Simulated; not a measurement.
# CH5B2FGe at 3 levels of theory: results, times and hardware

CH5B2FGe has 10 atoms, and is taken here as neutral and with spin multiplicity 3, which need not be its ground state. A run at the B3LYP5/aug-cc-pVDZ level (173 basis functions) took 7.0 s, on 4 threads of an Arm Neoverse V2.

Neighbour distances include: Ge–F 1.75 Å, Ge–C 1.98 Å, B–Ge 2.03 to 2.23 Å, B–C 1.58 Å. Single points, computed with an electronic-structure code. Settings: unrestricted. Hardware for each run: 4 threads of an Arm Neoverse V2.

| Method | Basis | Energy (hartree) | Dipole (D) | Wall time | Notes |
| --- | --- | --- | --- | --- | --- |
| revPBE | cc-pVTZ-DK (233 functions) | −2289.36989 | 2.38 | 6.5 s | also forces |
| B3LYP5 | aug-cc-pVDZ (173 functions) | −2267.35181 | – | 7.0 s |  |
| CAM-B3LYP-D3(BJ)-ATM | def2-mTZVP (127 functions) | −2267.64705 | 2.73 | 4.6 s | also forces |

No ratio to revPBE/cc-pVTZ-DK is drawn for B3LYP5/aug-cc-pVDZ or CAM-B3LYP-D3(BJ)-ATM/def2-mTZVP, since the runs differ in settings.

The B3LYP5/aug-cc-pVDZ run was launched with `dft run in.yaml --threads 4 --pin off --events-out ev --progress --plain --max-ram 10444MiB`.

Times are wall-clock times, each measured once on a shared host, where other jobs can slow it. The times of the program are those of a development build of December 2026. Unless noted, its times include a search for a lower state from other starts. The results hold for the settings shown, and need not be converged.
